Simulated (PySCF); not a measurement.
# How long does PBE0 take for C6H4ClSe?

C6H4ClSe (SMILES Clc1cccc([Se-])c1) has 12 atoms, and is taken here with a charge of −1 and with spin multiplicity 1. An NMR calculation at the PBE0/pcSseg-1 level (187 basis functions) finished in 38 s in PySCF, on 1 thread of an Arm Neoverse V1. Every run below took under a minute.

Neighbour distances: C–Se 1.87 Å, C–Cl 1.75 Å, C–C 1.38 to 1.40 Å, C–H 1.08 Å. NMR calculations with field gradients and a triplet excitation, computed with PySCF 2.14.0 (with in-house routines). Settings: pcSseg-1 (187 functions); density fitting. Hardware for each run: 1 thread of an Arm Neoverse V1.
- LDA: 33 s; mean C shielding 40.1 ppm, mean H shielding 24.49 ppm, HOMO–LUMO gap 2.28 eV
- PBE0 (also fields on a grid): 38 s; mean C shielding 46.4 ppm, mean H shielding 24.83 ppm, HOMO–LUMO gap 4.15 eV

No ratio is drawn from the two times, since the runs differ in settings.

Each time is the wall time of a single run on a host shared with other jobs, which makes it rough. The results hold for the settings shown, and need not be converged.
